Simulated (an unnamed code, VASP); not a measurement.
# YSi2: results and run times by method

The system is a crystal of composition YSi2. A run at the HSE06 level (3 atoms, 6×6×4 k mesh) needed 26 min in VASP, with 1 MPI rank on an AMD EPYC (Zen 5).

Cell: 3 atoms, space group P6/mmm, edges of 4.066, 4.066 and 3.893 Å, angles of 90°, 90° and 120°, 18.58 Å³ per atom. Single points with forces and stress, computed with VASP 6.6.1. Settings: no spin polarisation.
- PBEsol (plane waves to 500 eV with PAW (Si, Y_sv); 6×6×4 mesh; also fields on a grid): 14 s with 1 MPI rank on an Intel Xeon 6975P-C (Granite Rapids); no gap, pressure −0.3 GPa
- r²SCAN (plane waves to 550 eV with PAW (Si, Y_sv); 12×12×12 mesh): 5.4 min with 1 MPI rank on an AMD EPYC (Zen 5); no gap, pressure 2.4 GPa
- HSE06 (plane waves to 400 eV with PAW (Si, Y_sv); 6×6×4 mesh): 26 min with 1 MPI rank on an AMD EPYC (Zen 5); no gap, pressure 1.2 GPa

No ratio to PBEsol is drawn for r²SCAN or HSE06, since the runs differ in hardware and settings. The times of r²SCAN and HSE06 include a first step with PBE, which took 74 s and 12 s.

Starting cell: 3 atoms, space group P6/mmm, edges of 3.850, 3.850 and 4.140 Å, angles of 90°, 90° and 120°, 17.71 Å³ per atom. Relaxations of cell and atoms, computed with the unnamed code. Settings: a 9×9×8 k mesh; no spin polarisation. Each one ran with 2 threads of an AMD EPYC 9R45 (Zen 5).
- PBE (plane waves to 420 eV with PAW (an earlier set)): relaxed volume 19.23 Å³/atom, no gap
- r²SCAN (plane waves to 500 eV with PAW (an earlier set)): relaxed volume 19.12 Å³/atom, no gap

Each step of the HSE06 run was launched with `mpirun -np 1 vasp_std > vasp.out`.

Times are wall-clock times, each measured once on a shared host, where other jobs can slow it. Results belong to these settings; their convergence is not shown here.
